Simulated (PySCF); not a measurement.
# TaF6 at 2 levels of theory: results, times and hardware

TaF6 has 7 atoms, and is taken here with a charge of −1 and with spin multiplicity 1. A run at the PBE0-D3(BJ)/ma-def2-SVP level (144 basis functions) finished in 6.3 s in PySCF, on 1 thread of an Arm Neoverse V1. Every run below took under a minute.

Neighbour distances: Ta–F 1.93 to 1.95 Å. Single point, computed with PySCF 2.14.0 (with in-house routines). Settings: ma-def2-SVP (144 functions); density fitting; core potential. PBE0-D3(BJ) took 6.3 s on 1 thread of an Arm Neoverse V1. Result: energy −655.57453 hartree, HOMO–LUMO gap 9.01 eV.

Another geometry was used too. Neighbour distances: Ta–F 1.92 Å. Single point with fields on a grid, run with PySCF 2.14.0 (with in-house routines). Settings: ma-def2-SVP (144 functions); density fitting; core potential. BP86-D3(BJ) took 15 s on 1 thread of an Arm Neoverse V1. Result: energy −656.27283 hartree, HOMO–LUMO gap 6.56 eV.

Each time is the wall time of a single run on a shared host, where other jobs can slow it. The results hold for the settings shown, and need not be converged.
